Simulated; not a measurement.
# C2H3BGa: results and run times by method

C2H3BGa (SMILES [GaH+][C]1=CB1) has 7 atoms, and is taken here with a charge of +1 and with spin multiplicity 1. A run at the CCSD(T)/def2-TZVP level (159 basis functions) needed 24 s, on 2 threads of an Intel Xeon Platinum 8259CL (Cascade Lake).

Neighbour distances include: Ga–C 1.89 Å, C–C 1.36 Å, B–C 1.49 to 1.52 Å, Ga–H 1.55 Å. Single points, computed with an electronic-structure code. Each run used 2 threads of an Intel Xeon Platinum 8259CL (Cascade Lake).

| Method | Basis | Energy (hartree) | Correlation energy (hartree) | HOMO–LUMO gap (eV) | Wall time | Notes |
| --- | --- | --- | --- | --- | --- | --- |
| PBE0 | def2-TZVPD (192 functions) | −2027.01170 | – | 4.87 | 5.7 s | also forces |
| CCSD(T) | def2-TZVP (159 functions) | −2025.75460 | −0.62704 | – | 24 s | 12 frozen orbitals |

No cost ratio is given, since the runs differ in settings.

Another geometry was used too. Neighbour distances include: Ga–C 2.07 Å, C–C 1.34 Å, B–C 1.50 to 1.51 Å, Ga–H 1.63 Å. Single point, computed with an electronic-structure code. Settings: def2-SVP (89 functions); no search from other starts. r²SCAN-D4 took 2.0 s on 2 threads of an Intel Xeon Platinum 8259CL (Cascade Lake). Result: energy −2026.95247 hartree.

The CCSD(T)/def2-TZVP run was launched with `dft run input.yaml --threads 2 --pin off --max-ram 4350MiB --events-out events.jsonl --progress --plain --runs-dir runs`.

Times are wall-clock times, each measured once on a shared host, where other jobs can slow it. The times of the program are those of a development build of December 2026. Unless noted, its times include a search for a lower state from other starts. Results belong to these settings; their convergence is not shown here.
